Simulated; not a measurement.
# Ni2ZnGa at 2 levels of theory: results, times and hardware

The system is a crystal of composition Ni2ZnGa. A relaxation of cell and atoms at the r²SCAN level (4 atoms, 14×14×14 k mesh) finished in 2.5 min, on 1 thread of an Arm Neoverse V1. Every run below took under five minutes.

Starting cell: 4 atoms, space group Fm-3m, edges of 4.103 Å, angles of 60°, 12.21 Å³ per atom. Relaxations of cell and atoms, run with an electronic-structure code. Settings: a 14×14×14 k mesh; no spin polarisation. Each one ran with 1 thread of an Arm Neoverse V1.

| Method | Basis | Relaxed volume (Å³/atom) | Gap (eV) | Wall time |
| --- | --- | --- | --- | --- |
| PBE | PAW, 420 eV | 12.23 | none | 44 s |
| r²SCAN | PAW, 500 eV | 11.73 | none | 2.5 min |

No ratio is drawn from the two times, since the runs differ in settings.

The r²SCAN run was launched with `dft run input.yaml --threads 1 --pin off --max-ram 2560MiB --backend cpu --events-out ev --progress --plain --runs-dir out`.

Each time is the wall time of a single run on a host shared with other jobs, which makes it rough. The times of the program are those of a development build of December 2026. Results belong to these settings; their convergence is not shown here.
